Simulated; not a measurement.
What PBE and CCSD(T) cost for C4H5B2F

C4H5B2F has 12 atoms, and is taken here as neutral and with spin multiplicity 1. A run at the CCSD(T)/def2-SVP level (123 basis functions) finished in 4.8 s, on 4 threads of an Intel Xeon 6975P-C (Granite Rapids), building on an earlier run.

Neighbour distances include: C–F 1.34 Å, C–C 1.43 to 1.44 Å, B–C 1.53 to 1.76 Å, B–B 1.86 Å. Single points, computed with an electronic-structure code. Settings: no search from other starts. Each run used 4 threads of an Intel Xeon 6975P-C (Granite Rapids).

Method     Basis                      Energy (hartree)  Correlation energy (hartree)  HOMO–LUMO gap (eV)  Dipole (D)  Wall time  Notes
BLYP-D4    def2-TZVP (247 functions)  −304.97383        –                             5.63                –           1.5 s      started from an earlier run
PBE-D4     def2-TZVP (247 functions)  −304.70172        –                             5.66                2.90        1.6 s      started from an earlier run; also forces
r²SCAN-D4  def2-TZVP (247 functions)  −304.90713        –                             6.10                –           2.2 s      started from an earlier run
HF         STO-3G (40 functions)      −299.28025        –                             16.12               –           0.15 s
HSE06-D4   def2-TZVP (247 functions)  −304.71387        –                             6.97                –           2.2 s      started from an earlier run
LC-ωPBE    def2-TZVP (247 functions)  −304.86600        –                             12.55               –           2.0 s      started from an earlier run
PBE0-D4    def2-TZVP (247 functions)  −304.73126        –                             7.75                –           2.0 s      started from an earlier run
MP2        def2-TZVP (247 functions)  −304.34564        −1.08206                      –                   –           2.6 s      7 frozen orbitals; started from an earlier run
CCSD(T)    def2-SVP (123 functions)   −303.88210        −0.95957                      –                   –           4.8 s      7 frozen orbitals; started from an earlier run

No ratio to PBE-D4/def2-TZVP is drawn for the higher levels, since the runs differ in settings.

The CCSD(T)/def2-SVP run was launched with:
    dft run in.yaml --threads 4 --pin off --events-out ev --progress --plain --max-ram 4787MiB

Each time is the wall time of a single run on a shared host, where other jobs can slow it. The program was a development build of December 2026, and later builds may differ in speed. The results hold for the settings shown, and need not be converged.
